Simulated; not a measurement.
# The cost of calculations on Si3H5

Si3H5 has 8 atoms, and is taken here as neutral and with spin multiplicity 2. A run at the CCSD(T)/def2-SVP level (79 basis functions) finished in 9.9 s, on 1 thread of an Intel Xeon Platinum 8259CL (Cascade Lake). Every run below took under a minute.

Neighbour distances: Si–Si 2.29 to 2.73 Å, Si–H 1.49 to 1.77 Å. Single points, computed with an electronic-structure code. Settings: unrestricted. Each run used 1 thread of an Intel Xeon Platinum 8259CL (Cascade Lake).
- PBE0 (def2-TZVPD, 174 functions; also forces): 13 s; energy −871.05377 hartree, dipole 1.12 D
- MP2 (def2-TZVPP, 196 functions; 15 frozen orbitals): 11 s; energy −869.99242 hartree, correlation energy −0.34858 hartree
- CCSD(T) (def2-SVP, 79 functions; 15 frozen orbitals): 9.9 s; energy −869.68562 hartree, correlation energy −0.34899 hartree

No ratio to PBE0/def2-TZVPD is drawn for MP2/def2-TZVPP or CCSD(T)/def2-SVP, since the runs differ in settings.

The CCSD(T)/def2-SVP run was launched with `dft run input.yaml --threads 1 --pin off --max-ram 2610MiB --events-out events.jsonl --progress --plain --runs-dir runs`.

Each time is the wall time of a single run on a shared host, where other jobs can slow it. The program was a development build of December 2026, and later builds may differ in speed. Unless noted, its times include a search for a lower state from other starts. The results hold for the settings shown, and need not be converged.
